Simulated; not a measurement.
# Cr2F6: results and run times by method

Cr2F6 has 8 atoms, and is taken here as neutral and with spin multiplicity 1. A run at the MP2/def2-TZVP level (276 basis functions) needed 69 s, on 4 threads of an Arm Neoverse V2, building on an earlier run. Every run below took under five minutes.

Neighbour distances: Cr–Cr 1.85 Å, Cr–F 1.70 Å. Single points, run with an electronic-structure code. Settings: no search from other starts. Hardware for each run: 4 threads of an Arm Neoverse V2.

| Method | Basis | Energy (hartree) | Correlation energy (hartree) | HOMO–LUMO gap (eV) | Wall time | Notes |
| --- | --- | --- | --- | --- | --- | --- |
| PBE-D4 | def2-TZVP (276 functions) | −2687.58005 | – | 2.12 | 4.8 s | started from an earlier run; also forces |
| r²SCAN-D4 | def2-TZVP (276 functions) | −2688.25480 | – | 2.34 | 9.0 s | started from an earlier run |
| HF | STO-3G (66 functions) | −2652.92196 | – | 13.98 | 2.9 s |  |
| CAM-B3LYP-D4 | def2-TZVP (276 functions) | −2688.39599 | – | 7.06 | 11 s | started from an earlier run |
| PBE0-D4 | def2-TZVP (276 functions) | −2687.43350 | – | 4.53 | 9.0 s | started from an earlier run |
| ωB97X-V | def2-TZVP (276 functions) | −2687.92013 | – | 9.16 | 28 s | started from an earlier run |
| MP2 | def2-TZVP (276 functions) | −2685.89996 | −2.62542 | – | 69 s | 16 frozen orbitals; started from an earlier run |

No ratio to PBE-D4/def2-TZVP is drawn for the higher levels, since the runs differ in settings.

The MP2/def2-TZVP run was launched with `dft run in.yaml --threads 4 --pin off --events-out ev --progress --plain --max-ram 4787MiB`.

Times are wall-clock times, each measured once on a host shared with other jobs, which makes it rough. The times of the program are those of a development build of December 2026. The results hold for the settings shown, and need not be converged.
